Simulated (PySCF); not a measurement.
# The cost of calculations on C4H7NO

C4H7NO (SMILES CCOCC#N) has 13 atoms, and is taken here as neutral and with spin multiplicity 3, which need not be its ground state. A run at the B2PLYP/def2-SVP level (119 basis functions) needed 2.4 min in PySCF, on 1 thread of an Arm Neoverse V2. Every run below took under ten minutes.

Neighbour distances: C–O 1.41 Å, C–N 1.14 Å, C–C 1.45 to 1.53 Å, C–H 1.09 to 1.10 Å. Single points, computed with PySCF 2.14.0. Settings: unrestricted.

| Method | Basis | Energy (hartree) | Dipole (D) | Wall time | Hardware | Notes |
| --- | --- | --- | --- | --- | --- | --- |
| SVWN5 | def2-SVP (119 functions) | −283.69064 | 6.16 | 84 s | 1 thread, Arm Neoverse V1 |  |
| TPSS | def2-SVP (119 functions) | −286.17594 | 6.05 | 7.2 min | 1 thread, Arm Neoverse V1 |  |
| HF | 3-21G (68 functions) | −282.97498 | 9.86 | 1.5 s | 1 thread, Arm Neoverse V2 |  |
| BHLYP | def2-SVP (119 functions) | −285.91913 | 8.79 | 2.5 min | 1 thread, Arm Neoverse V2 |  |
| M06-2X | def2-SVP (119 functions) | −285.95830 | 8.17 | 5.9 min | 1 thread, Arm Neoverse V2 |  |
| ωB97X | def2-SVP (119 functions) | −286.01328 | 8.73 | 3.7 min | 1 thread, Arm Neoverse V2 |  |
| B2PLYP | def2-SVP (119 functions) | −285.79317 | – | 2.4 min | 1 thread, Arm Neoverse V2 | 6 frozen orbitals |

On like hardware and at like settings, TPSS/def2-SVP took about 5.1 times as long as SVWN5/def2-SVP. No ratio to SVWN5/def2-SVP is drawn for the other higher levels, since the runs differ in hardware.

The B2PLYP/def2-SVP run was launched with `OMP_NUM_THREADS=1 python input.py`.

Times are wall-clock times, each measured once on a host shared with other jobs, which makes it rough. Results belong to these settings; their convergence is not shown here.
